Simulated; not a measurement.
# How long does HSE06 take for Al47BN48?

The system is a supercell of composition Al47BN48 with a charge of −1 per cell. A run at the HSE06 level (96 atoms, 1×1×1 shifted k mesh) finished in 2.6 min, on 8 threads of an AMD EPYC 9R45 (Zen 5), building on an earlier run.

Cell: 96 atoms, edges of 10.842, 10.842 and 10.035 Å, angles of 90°, 90° and 120°, 10.64 Å³ per atom. Single points with forces, run with an electronic-structure code. Settings: spin-polarised; total moment held. Each one ran with 8 threads of an AMD EPYC 9R45 (Zen 5).
- PBE (plane waves to 420 eV with PAW (an earlier set); 2×2×2 shifted mesh; started from an earlier run; also populations, field gradients and analysis of states): 40 s; no gap, largest force 0.141 eV/Å, net moment 1.00 μB
- r²SCAN (plane waves to 500 eV with PAW (an earlier set); 1×1×1 shifted mesh): 17 s; gap 0.09 eV, largest force 0.243 eV/Å, net moment 1.00 μB
- HSE06 (plane waves to 420 eV with PAW (an earlier set); 1×1×1 shifted mesh; started from an earlier run; also populations, field gradients and analysis of states): 2.6 min; gap 0.34 eV, largest force 0.115 eV/Å, net moment 1.00 μB

No ratio to PBE is drawn for r²SCAN or HSE06, since the runs differ in settings. At one k point in this cell, the results of HSE06 may be off.

The HSE06 run was launched with `dft run input.yaml --threads 8 --pin off --max-ram 18841MiB --backend cpu --events-out ev --progress --plain --runs-dir out`.

Each time is the wall time of a single run on a shared host, where other jobs can slow it. The times of the program are those of a development build of December 2026. With spin, its times can include a search for a lower state. Gaps lie between the cell's highest filled and lowest empty level on the k mesh. Results belong to these settings; their convergence is not shown here.
